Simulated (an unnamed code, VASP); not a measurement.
# Timings for ScH: PBE and r²SCAN

The system is a periodic cell of composition ScH. A relaxation of cell and atoms at the r²SCAN level (2 atoms, 8×8×8 k mesh) finished in 15 min in VASP, with 1 MPI rank on an Intel Xeon Platinum 8124M (Skylake/Cascade Lake).

Starting cell: 2 atoms, edges of 3.292 Å, angles of 120.3°, 120.3° and 89.4°, 12.55 Å³ per atom. Relaxation of cell and atoms, run with VASP 6.6.1. Settings: plane waves to 600 eV with PAW (H, Sc_sv); an 8×8×8 k mesh; no spin polarisation. r²SCAN took 15 min with 1 MPI rank on an Intel Xeon Platinum 8124M (Skylake/Cascade Lake). Result: relaxed volume 11.93 Å³/atom, no gap.

The time of r²SCAN includes a first step with PBE, which took 18 s.

Starting cell: 2 atoms, space group Fm-3m, edges of 3.266, 3.266 and 3.267 Å, angles of 60°, 12.32 Å³ per atom. Relaxation of cell and atoms, run with the unnamed code. Settings: plane waves to 420 eV with PAW; an 8×8×8 k mesh; no spin polarisation. PBE result: relaxed volume 11.72 Å³/atom, no gap.

Each step of the r²SCAN run was launched with `mpirun -np 1 vasp_std > vasp.out`.

Each time is the wall time of a single run on a shared host, where other jobs can slow it. Results belong to these settings; their convergence is not shown here.
